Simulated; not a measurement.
# Timings for Cu6Se3: PBE, MP2 and more

Cu6Se3 has 9 atoms, and is taken here as neutral and with spin multiplicity 1. A run at the MP2/def2-SVP level (282 basis functions) finished in 26 s, on 4 threads of an Intel Xeon Platinum 8488C (Sapphire Rapids), building on an earlier run. Every run below took under a minute.

Neighbour distances: Cu–Se 2.45 Å, Cu–Cu 2.35 to 2.53 Å. Single points, computed with an electronic-structure code. Settings: def2-SVP (282 functions); no search from other starts; started from an earlier run. Each run used 4 threads of an Intel Xeon Platinum 8488C (Sapphire Rapids).
- LDA: 4.3 s; energy −17019.16610 hartree, HOMO–LUMO gap 1.08 eV
- PBE-D4 (also forces): 8.5 s; energy −17043.41731 hartree, HOMO–LUMO gap 1.09 eV
- r²SCAN-D4: 16 s; energy −17045.88780 hartree, HOMO–LUMO gap 1.36 eV
- PBE0-D4: 20 s; energy −17043.64650 hartree, HOMO–LUMO gap 3.05 eV
- r²SCAN0-D4: 27 s; energy −17045.54767 hartree, HOMO–LUMO gap 3.26 eV
- MP2 (81 frozen orbitals): 26 s; energy −17033.88206 hartree, correlation energy −2.68307 hartree

No ratio to PBE-D4 is drawn for the higher levels, since the runs differ in settings.

The MP2 run was launched with `dft run in.yaml --threads 4 --pin off --events-out ev --progress --plain --max-ram 6963MiB`.

Each time is the wall time of a single run on a host shared with other jobs, which makes it rough. The program was a development build of December 2026, and later builds may differ in speed. The results hold for the settings shown, and need not be converged.
